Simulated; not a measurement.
What PBE and B2PLYP cost for CoF

CoF has 2 atoms, and is taken here with a charge of +1 and with spin multiplicity 2. A run at the B2PLYP/def2-QZVPP level (157 basis functions) needed 22 s, on one NVIDIA H100 GPU and 2 threads of an AMD EPYC 7R13 (Zen 3). Every run below took under five minutes.

Neighbour distances: Co–F 1.75 Å. Single points, computed with an electronic-structure code.

Method    Basis                       Energy (hartree)  Correlation energy (hartree)  Wall time  Hardware                                            Notes
BLYP      def2-QZVPP (157 functions)  −1482.42891       –                             27 s       1 × NVIDIA H100 + 2 threads, AMD EPYC 7R13 (Zen 3)  unrestricted
PBE       def2-QZVPP (157 functions)  −1482.01725       –                             26 s       1 × NVIDIA H100 + 2 threads, AMD EPYC 7R13 (Zen 3)  unrestricted
B97M-V    def2-QZVPP (157 functions)  −1482.00331       –                             35 s       1 × NVIDIA H100 + 2 threads, AMD EPYC 7R13 (Zen 3)  unrestricted
r²SCAN    def2-QZVPP (157 functions)  −1482.29352       –                             32 s       1 × NVIDIA H100 + 2 threads, AMD EPYC 7R13 (Zen 3)  unrestricted
HF        def2-QZVPP (157 functions)  −1480.59902       –                             58 s       1 thread, AMD EPYC 7R13 (Zen 3)                     unrestricted
B3LYP     def2-QZVPP (157 functions)  −1482.38156       –                             18 s       1 × NVIDIA H100 + 2 threads, AMD EPYC 7R13 (Zen 3)  unrestricted
PBE0      def2-QZVPP (157 functions)  −1482.01567       –                             19 s       1 × NVIDIA H100 + 2 threads, AMD EPYC 7R13 (Zen 3)  unrestricted
ωB97M-V   def2-QZVPP (157 functions)  −1482.23772       –                             36 s       1 × NVIDIA H100 + 2 threads, AMD EPYC 7R13 (Zen 3)  unrestricted
B2PLYP    def2-QZVPP (157 functions)  −1482.01745       –                             22 s       1 × NVIDIA H100 + 2 threads, AMD EPYC 7R13 (Zen 3)  10 frozen orbitals; unrestricted
MP2       def2-SVP (45 functions)     −1489.20766       −0.34465                      6.5 s      1 thread, Arm Neoverse V2                           10 frozen orbitals; restricted open-shell; scalar-relativistic
RPA@PBE   def2-SVP (45 functions)     −1480.74919       −0.60775                      45 s       1 thread, Arm Neoverse V2                           10 frozen orbitals; unrestricted
CCSD(T)   def2-SVP (45 functions)     −1480.58094       −0.37368                      25 s       1 thread, Arm Neoverse V2                           10 frozen orbitals; restricted open-shell; also forces
CCSDT(Q)  def2-SVP (45 functions)     −1480.58356       −0.37628                      69 s       1 thread, Arm Neoverse V2                           10 frozen orbitals; restricted open-shell

No ratio to PBE/def2-QZVPP is drawn for the higher levels, because of different hardware or settings or searches for a lower state. ⟨S²⟩ of the unrestricted determinant reaches 1.76, against 0.75 for a pure spin state. CCSDT(Q)/def2-SVP lies 2.62 millihartree below CCSD(T)/def2-SVP. The T1 diagnostic reaches 0.053, so coupled cluster is less dependable here than usual. A busy host probably lengthened several of these runs.

The B2PLYP/def2-QZVPP run was launched with:
    dft run in.yaml --threads 2 --pin off --events-out ev --progress --plain --max-ram 24576MiB --backend cuda --devices 0, --max-vram 18GiB

Times are wall-clock times, each measured once on a shared host, where other jobs can slow it. Other jobs may have used the GPU too. The program was a development build of December 2026, and later builds may differ in speed. Unless noted, its times include a search for a lower state from other starts. The results hold for the settings shown, and need not be converged.
